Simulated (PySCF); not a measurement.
# What LDA and PBE0 cost for C4H12BN

C4H12BN (SMILES [BH3-][NH2+]C1CCC1) has 18 atoms, and is taken here as neutral and with spin multiplicity 1. An NMR calculation at the PBE0/pcSseg-1 level (162 basis functions) needed 43 s in PySCF, on 1 thread of an Intel Xeon at 2.5 GHz. Every run below took under a minute.

Neighbour distances include: C–N 1.46 Å, B–N 1.65 Å, C–C 1.54 Å, N–H 1.02 Å. NMR calculations, computed with PySCF 2.14.0 (with in-house routines). Settings: pcSseg-1 (162 functions); density fitting.

| Method | Mean C shielding (ppm) | Mean H shielding (ppm) | HOMO–LUMO gap (eV) | Wall time | Hardware | Notes |
| --- | --- | --- | --- | --- | --- | --- |
| LDA | 152.4 | 28.95 | 6.78 | 11 s | 1 thread, Arm Neoverse V2 | continuum solvent, chloroform; also field gradients |
| PBE0 | 156.1 | 29.46 | 8.29 | 43 s | 1 thread, Intel Xeon at 2.5 GHz |  |

No ratio is drawn from the two times, since the runs differ in hardware and settings.

Times are wall-clock times, each measured once on a shared host, where other jobs can slow it. The results hold for the settings shown, and need not be converged.
